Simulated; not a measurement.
# What LDA and RPA@PBE cost for Cr2O2

Cr2O2 has 4 atoms, and is taken here as neutral and with spin multiplicity 1. A run at the RPA@PBE/def2-TZVP level (152 basis functions) finished in 6.5 s, on 4 threads of an Arm Neoverse V2, building on an earlier run.

Neighbour distances: Cr–Cr 1.78 Å, Cr–O 1.57 to 1.90 Å. Single points, computed with an electronic-structure code. Settings: no search from other starts. Each run used 4 threads of an Arm Neoverse V2.

| Method | Basis | Energy (hartree) | Correlation energy (hartree) | HOMO–LUMO gap (eV) | Wall time | Notes |
| --- | --- | --- | --- | --- | --- | --- |
| LDA | def2-TZVP (152 functions) | −2233.96125 | – | 0.73 | 0.75 s | started from an earlier run |
| revPBE-D4 | def2-TZVP (152 functions) | −2239.22638 | – | 0.91 | 1.4 s | started from an earlier run |
| r²SCAN-D4 | def2-TZVP (152 functions) | −2239.28956 | – | 1.32 | 2.9 s | started from an earlier run |
| HF | STO-3G (46 functions) | −2212.08774 | – | 10.61 | 0.55 s |  |
| BHLYP-D4 | def2-TZVP (152 functions) | −2239.04373 | – | 5.45 | 7.0 s | started from an earlier run |
| PBE0-D4 | def2-TZVP (152 functions) | −2238.73271 | – | 3.13 | 2.1 s | started from an earlier run |
| r²SCANh-D4 | def2-TZVP (152 functions) | −2239.19761 | – | 2.17 | 3.7 s | started from an earlier run |
| MP2 | def2-TZVP (152 functions) | −2237.46253 | −1.52570 | – | 12 s | 12 frozen orbitals; started from an earlier run |
| RPA@PBE | def2-TZVP (152 functions) | −2238.09854 | −2.46225 | – | 6.5 s | 12 frozen orbitals; started from an earlier run |

No ratio to LDA/def2-TZVP is drawn for the higher levels, because of a start from an earlier run.

The RPA@PBE/def2-TZVP run was launched with `dft run in.yaml --threads 4 --pin off --events-out ev --progress --plain --max-ram 3916MiB`.

Each time is the wall time of a single run on a host shared with other jobs, which makes it rough. The program was a development build of December 2026, and later builds may differ in speed. Results belong to these settings; their convergence is not shown here.
